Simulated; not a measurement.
# The cost of calculations on C4Ge3

C4Ge3 has 7 atoms, and is taken here as neutral and with spin multiplicity 5, which need not be its ground state. A run at the MP2/def2-TZVP level (268 basis functions) took 24 s, on 4 threads of an Arm Neoverse V2, building on an earlier run. Every run below took under a minute.

Neighbour distances: Ge–Ge 2.71 Å, Ge–C 1.86 to 1.90 Å, C–C 1.26 Å. Single points, run with an electronic-structure code. Settings: unrestricted; no search from other starts. Hardware for each run: 4 threads of an Arm Neoverse V2.

| Method | Basis | Energy (hartree) | Correlation energy (hartree) | Wall time | Notes |
| --- | --- | --- | --- | --- | --- |
| LDA | def2-TZVP (268 functions) | −6372.37942 | – | 3.9 s | started from an earlier run |
| PBE-D4 | def2-TZVP (268 functions) | −6382.12277 | – | 8.0 s | started from an earlier run |
| r²SCAN-D4 | def2-TZVP (268 functions) | −6383.11928 | – | 20 s | started from an earlier run |
| HF | STO-3G (74 functions) | −6304.56081 | – | 1.4 s |  |
| PBE0-D4 | def2-TZVP (268 functions) | −6382.25861 | – | 29 s | started from an earlier run |
| B2PLYP | def2-TZVP (268 functions) | −6381.99114 | – | 29 s | 31 frozen orbitals; started from an earlier run |
| MP2 | def2-TZVP (268 functions) | −6378.56054 | −1.18572 | 24 s | 31 frozen orbitals; started from an earlier run |

No ratio to PBE-D4/def2-TZVP is drawn for the higher levels, because of a start from an earlier run. ⟨S²⟩ of the unrestricted determinant reaches 7.02, against 6.00 for a pure spin state.

The MP2/def2-TZVP run was launched with `dft run in.yaml --threads 4 --pin off --events-out ev --progress --plain --max-ram 4787MiB`.

Each time is the wall time of a single run on a shared host, where other jobs can slow it. The times of the program are those of a development build of December 2026. Results belong to these settings; their convergence is not shown here.
